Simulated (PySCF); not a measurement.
GdBr2 at 2 levels of theory: results, times and hardware

GdBr2 has 3 atoms, and is taken here with a charge of +1 and with spin multiplicity 1. A run at the ωB97X level (97 basis functions) took 6.6 s in PySCF, on 2 threads of an Arm Neoverse V1, building on an earlier run. Every run below took under ten seconds.

Neighbour distances: Gd–Br 2.54 Å. Single points with forces, run with PySCF 2.14.0. Settings: Gd lcecp-1-SVP with ECP53, Br def2-SVP (97 functions); density fitting; 7 f electrons in the core, outside the multiplicity; started from an earlier run. Hardware for each run: 2 threads of an Arm Neoverse V1.

Method  Energy (hartree)  HOMO–LUMO gap (eV)  Wall time
PBE     −5182.72738       3.16                4.9 s
ωB97X   −5183.54006       9.25                6.6 s

No cost ratio is given, because of a start from an earlier run.

The ωB97X run was launched with:
    OMP_NUM_THREADS=2 python run.py

Each time is the wall time of a single run on a host shared with other jobs, which makes it rough. The results hold for the settings shown, and need not be converged.
